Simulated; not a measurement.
# The cost of calculations on C3H5AlClN

C3H5AlClN (SMILES [CH3][Al]([Cl])[CH2]C#N) has 11 atoms, and is taken here as neutral and with spin multiplicity 1. A run at the CCSD(T)/def2-SVP level (117 basis functions) took 9.3 s, on 2 threads of an Intel Xeon Platinum 8375C (Ice Lake).

Neighbour distances include: Al–Cl 2.11 Å, Al–C 1.94 to 1.98 Å, C–N 1.16 Å, C–C 1.45 Å. Single points, computed with an electronic-structure code. Hardware for each run: 2 threads of an Intel Xeon Platinum 8375C (Ice Lake).
- MP2 (def2-TZVPP, 278 functions; 14 frozen orbitals): 7.8 s; energy −873.50040 hartree, correlation energy −0.94372 hartree
- CCSD(T) (def2-SVP, 117 functions; 14 frozen orbitals): 9.3 s; energy −872.94527 hartree, correlation energy −0.82517 hartree

No ratio is drawn from the two times, since the runs differ in settings.

Another geometry was used too. Neighbour distances include: Al–Cl 2.03 Å, Al–C 1.98 to 2.03 Å, C–N 1.15 Å, C–C 1.43 Å. Single point, run with an electronic-structure code. Settings: def2-SVP (117 functions); no search from other starts. r²SCAN-D4 took 1.8 s on 2 threads of an Intel Xeon Platinum 8375C (Ice Lake). Result: energy −874.27379 hartree, HOMO–LUMO gap 5.44 eV.

The CCSD(T)/def2-SVP run was launched with `dft run input.yaml --threads 2 --pin off --max-ram 5220MiB --events-out events.jsonl --progress --plain --runs-dir runs`.

Times are wall-clock times, each measured once on a host shared with other jobs, which makes it rough. The times of the program are those of a development build of December 2026. Unless noted, its times include a search for a lower state from other starts. Results belong to these settings; their convergence is not shown here.
